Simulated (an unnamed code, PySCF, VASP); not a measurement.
# How long does G₀W₀@PBE0 take for SiCl4?

The system is SiCl4 in a periodic box. A run at the G₀W₀@PBE0 level (5 atoms, 1×1×1 k mesh) took 45 s in PySCF, on 2 threads of an Intel Xeon at 2.7 GHz, building on an earlier run.

Cell: 5 atoms, edges of 13.639, 14.139 and 14.639 Å, angles of 90°. Single points, run with the unnamed code. Settings: a 1×1×1 k mesh; no spin polarisation. Each one ran with one NVIDIA H100 GPU and 2 threads of an AMD EPYC 7R13 (Zen 3).

| Method | Basis | Gap (eV) | Largest force (eV/Å) | Notes |
| --- | --- | --- | --- | --- |
| PBE | PAW, 420 eV | 6.12 | 0.030 | also forces |
| RPBE | PAW, 420 eV | 6.17 | 0.248 | also forces |
| r²SCAN | PAW, 500 eV | 6.89 | 0.300 | also forces |
| HSE06-D3(BJ) | PAW, 420 eV | 7.72 | – |  |

No ratio to PBE is drawn for r²SCAN or HSE06-D3(BJ), since the runs differ in settings. From PBE to HSE06-D3(BJ) the gap goes from 6.12 to 7.72 eV.

Another structure of this composition: 5 atoms, edges of 12.000, 13.000 and 13.000 Å, angles of 90°. Single points, run with PySCF 2.14.0. Settings: Gaussian basis 6-31g* (all-electron); a 1×1×1 k mesh; no spin polarisation; integrals read from an earlier run. Hardware for each run: 2 threads of an Intel Xeon at 2.7 GHz.

| Method | Gap (eV) | Correlation energy (eV/atom) | Wall time | Notes |
| --- | --- | --- | --- | --- |
| RPA@PBE | – | −5.095 | 50 s | 25 frozen bands; time includes a second solve with a finite-size correction |
| G₀W₀@PBE0 | 13.00 | – | 45 s | 25 frozen bands |

No ratio is drawn from the two times, because of a start from an earlier run. The 13.00 eV of G₀W₀@PBE0 is a quasiparticle gap; its starting point has 8.74 eV.

Cell: 5 atoms, edges of 13.639, 14.139 and 14.639 Å, angles of 90°. Single points with forces and stress, computed with VASP 6.6.1. Settings: a 1×1×1 k mesh; no spin polarisation. Each one ran with 1 MPI rank on an Intel Xeon.

| Method | Basis | Gap (eV) | Largest force (eV/Å) | Notes |
| --- | --- | --- | --- | --- |
| PBE | PAW (Cl, Si), 400 eV | 6.17 | 0.020 |  |
| r²SCAN | PAW (Cl, Si), 440 eV | 6.93 | 0.353 |  |
| HSE06-D3(BJ) | PAW (Cl, Si), 400 eV | 7.75 | 0.426 | also fields on a grid |

From PBE to HSE06-D3(BJ) the gap goes from 6.17 to 7.75 eV.

The G₀W₀@PBE0 run was launched with `OMP_NUM_THREADS=2 python -u run.py > log`.

Times are wall-clock times, each measured once on a shared host, where other jobs can slow it. The unnamed code was a development build of December 2026. Gaps lie between the cell's highest filled and lowest empty level on the k mesh. The results hold for the settings shown, and need not be converged.
